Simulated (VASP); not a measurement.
MnPbGe: results and run times by method

The system is a crystal of composition MnPbGe. A run at the r²SCAN level (9 atoms, 3×3×5 k mesh) needed 6.6 min in VASP, with 1 MPI rank on an Intel Xeon (Emerald Rapids). Every run below took under ten minutes.

Cell: 9 atoms, space group P-62m, edges of 7.222, 7.222 and 4.009 Å, angles of 90°, 90° and 120°, 20.12 Å³ per atom. Single points with forces and stress, run with VASP 6.6.1. Settings: a 3×3×5 k mesh; no spin polarisation. Hardware for each run: 1 MPI rank on an Intel Xeon (Emerald Rapids).

Method  Basis                            Gap (eV)  Pressure (GPa)  Largest force (eV/Å)  Wall time  Notes
RPBE    PAW (Ge_d, Mn_pv, Pb_d), 500 eV  none      −2.9            0.578                 3.7 min    symmetry off
r²SCAN  PAW (Ge_d, Mn_pv, Pb_d), 550 eV  none      −7.7            0.530                 6.6 min

No ratio is drawn from the two times, since the runs differ in settings. The forces show that the atoms are well away from equilibrium. The time of r²SCAN includes a first step with PBE, which took 1.9 min.

Each step of the r²SCAN run was launched with:
    mpirun -np 1 vasp_std > vasp.out

Each time is the wall time of a single run on a shared host, where other jobs can slow it. Results belong to these settings; their convergence is not shown here.
